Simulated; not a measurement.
# The cost of calculations on Cu4Br3

Cu4Br3 has 7 atoms, and is taken here with a charge of +1 and with spin multiplicity 3, which need not be its ground state. A run at the HSE06-D4/def2-SVP level (220 basis functions) finished in 37 s, on 4 threads of an Intel Xeon 6975P-C (Granite Rapids), building on an earlier run. Every run below took under a minute.

Neighbour distances: Cu–Br 2.33 to 2.35 Å, Cu–Cu 2.49 to 2.73 Å. Single points, run with an electronic-structure code. Settings: unrestricted; no search from other starts. Each one ran with 4 threads of an Intel Xeon 6975P-C (Granite Rapids).

| Method | Basis | Energy (hartree) | Wall time | Notes |
| --- | --- | --- | --- | --- |
| PBE-D4 | def2-SVP (220 functions) | −14280.54549 | 18 s | started from an earlier run |
| revPBE-D4 | def2-SVP (220 functions) | −14281.62370 | 18 s | started from an earlier run |
| r²SCAN-D4 | def2-SVP (220 functions) | −14282.62284 | 47 s | started from an earlier run |
| HF | STO-3G (126 functions) | −14115.99777 | 48 s |  |
| HSE06-D4 | def2-SVP (220 functions) | −14280.80368 | 37 s | started from an earlier run |
| PBE0-D4 | def2-SVP (220 functions) | −14280.80081 | 26 s | started from an earlier run |

No ratio to PBE-D4/def2-SVP is drawn for r²SCAN-D4/def2-SVP, HSE06-D4/def2-SVP or PBE0-D4/def2-SVP, because of a start from an earlier run. ⟨S²⟩ of the unrestricted determinant reaches 6.99, against 2.00 for a pure spin state.

The HSE06-D4/def2-SVP run was launched with `dft run in.yaml --threads 4 --pin off --events-out ev --progress --plain --max-ram 6963MiB`.

Each time is the wall time of a single run on a host shared with other jobs, which makes it rough. The times of the program are those of a development build of December 2026. The results hold for the settings shown, and need not be converged.
